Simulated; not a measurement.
# C9H19N at 8 levels of theory: results, times and hardware

C9H19N (SMILES CC1(C)CCCC(C)(C)N1) has 29 atoms, and is taken here as neutral and with spin multiplicity 1. A run at the CCSD(T)/def2-TZVPP level (576 basis functions) finished in 5.3 min, on one NVIDIA H100 GPU and 4 threads of an AMD EPYC 7R13 (Zen 3).

Neighbour distances: C–N 1.46 Å, C–C 1.52 to 1.55 Å, N–H 1.01 Å, C–H 1.09 to 1.10 Å. Single points, run with an electronic-structure code. Hardware for each run: one NVIDIA H100 GPU and 4 threads of an AMD EPYC 7R13 (Zen 3).

| Method | Basis | Energy (hartree) | Correlation energy (hartree) | HOMO–LUMO gap (eV) | Dipole (D) | Wall time | Notes |
| --- | --- | --- | --- | --- | --- | --- | --- |
| PBE-D4 | def2-TZVPP (576 functions) | −408.76095 | – | 4.81 | 0.56 | 13 s | also forces |
| r²SCAN-D4 | def2-TZVPP (576 functions) | −409.06259 | – | 5.70 | 0.58 | 15 s | also forces |
| PBE0-D4 | def2-TZVPP (576 functions) | −408.83213 | – | 6.97 | – | 11 s |  |
| ωB97M-V | def2-TZVPP (576 functions) | −409.09407 | – | 10.75 | 0.64 | 16 s | also forces |
| ωB97X-V | def2-TZVPP (576 functions) | −409.20669 | – | 11.20 | – | 14 s |  |
| B2PLYP | def2-TZVPP (576 functions) | −408.91724 | – | – | – | 12 s | 10 frozen orbitals |
| MP2 | def2-QZVPP (1140 functions) | −408.38612 | −1.90092 | – | – | 54 s | 10 frozen orbitals |
| CCSD(T) | def2-TZVPP (576 functions) | −408.42495 | −1.95844 | – | – | 5.3 min | 10 frozen orbitals |

No ratio to PBE-D4/def2-TZVPP is drawn for the higher levels, because of different settings or a GPU on a shared host.

The CCSD(T)/def2-TZVPP run was launched with `dft run in.yaml --threads 4 --pin off --events-out ev --progress --plain --max-ram 66560MiB --backend cuda --devices 0, --max-vram 37GiB`.

Times are wall-clock times, each measured once on a host shared with other jobs, which makes it rough. Other jobs may have used the GPU too. The program was a development build of December 2026, and later builds may differ in speed. Unless noted, its times include a search for a lower state from other starts. Results belong to these settings; their convergence is not shown here.
